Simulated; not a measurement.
# Timings for MgIn2S4: r²SCAN and HSE06

The system is a periodic cell of composition MgIn2S4. A run at the HSE06 level (56 atoms, 1×1×1 k mesh) finished in 40 s, on one NVIDIA H100 GPU and 4 threads of an AMD EPYC 7R13 (Zen 3). Every run below took under a minute.

Cell: 56 atoms, space group Fd-3m, edges of 10.759 Å, angles of 90°, 22.24 Å³ per atom. Single points with forces, populations and analysis of states, computed with an electronic-structure code. Settings: a 1×1×1 k mesh; no spin polarisation. Each run used one NVIDIA H100 GPU and 4 threads of an AMD EPYC 7R13 (Zen 3).

| Method | Basis | Gap (eV) | Largest force (eV/Å) | Wall time |
| --- | --- | --- | --- | --- |
| r²SCAN | PAW, 500 eV | 2.22 | 0.077 | 8.8 s |
| HSE06 | PAW, 420 eV | 2.77 | 0.034 | 40 s |

No ratio is drawn from the two times, since the runs differ in settings.

The HSE06 run was launched with `dft run in.yaml --threads 4 --pin off --max-ram 42750MiB --runs-dir r --events-out ev --progress --plain --backend cuda --devices 0, --max-vram 37GiB`.

Times are wall-clock times, each measured once on a shared host, where other jobs can slow it. Other jobs may have used the GPU too. The program was a development build of December 2026, and later builds may differ in speed. Gaps are read on the k mesh, which can miss the band edges. The results hold for the settings shown, and need not be converged.
